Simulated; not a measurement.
# Timings for Ti3RuO8: PBE and r²SCAN

The system is a crystal of composition Ti3RuO8. A run at the r²SCAN level (12 atoms, 12×12×12 k mesh) finished in 8.2 min, on 4 threads of an Intel Xeon at 2.7 GHz. Every run below took under ten minutes.

Cell: 12 atoms, space group R-3, edges of 4.905 Å, angles of 89.4°, 9.83 Å³ per atom. Single points with forces, stress, bands on a path, DOS and populations, computed with an electronic-structure code. Settings: a 12×12×12 k mesh; spin-polarised. Hardware for each run: 4 threads of an Intel Xeon at 2.7 GHz.
- PBE (plane waves to 420 eV with PAW; started from an earlier run): 3.4 min; no gap, pressure 0.0 GPa, largest force 0.008 eV/Å, net moment 2.00 μB
- r²SCAN (plane waves to 500 eV with PAW): 8.2 min; no gap, pressure −5.5 GPa, largest force 0.119 eV/Å, net moment 2.00 μB

No ratio is drawn from the two times, since the runs differ in settings.

The r²SCAN run was launched with `dft run input.yaml --threads 4 --pin off --max-ram 8192MiB --backend cpu --events-out ev --progress --plain --runs-dir out`.

Times are wall-clock times, each measured once on a host shared with other jobs, which makes it rough. The times of the program are those of a development build of December 2026. With spin, its times can include a search for a lower state. Some runs may not have reached the lowest state. Results belong to these settings; their convergence is not shown here.
